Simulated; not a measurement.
ZrNI: results and run times by method

The system is a crystal of composition ZrNI. A relaxation of cell and atoms at the r²SCAN level (6 atoms, 8×8×4 k mesh) took 4.6 min, on 1 thread of an Arm Neoverse V2.

Starting cell: 6 atoms, space group Pmmn, edges of 3.755, 4.118 and 9.704 Å, angles of 90°, 25.01 Å³ per atom. Relaxations of cell and atoms, run with an electronic-structure code. Settings: an 8×8×4 k mesh; no spin polarisation. Each one ran with 1 thread of an Arm Neoverse V2.

Method  Basis        Relaxed volume (Å³/atom)  Gap (eV)  Wall time
PBE     PAW, 420 eV  27.25                     1.28      7.1 min
r²SCAN  PAW, 500 eV  25.20                     1.67      4.6 min

No cost ratio is given, since the runs differ in settings.

The r²SCAN run was launched with:
    dft run input.yaml --threads 1 --pin off --max-ram 2560MiB --backend cpu --events-out ev --progress --plain --runs-dir out

Times are wall-clock times, each measured once on a shared host, where other jobs can slow it. The times of the program are those of a development build of December 2026. Gaps are read on the k mesh, which can miss the band edges. The results hold for the settings shown, and need not be converged.
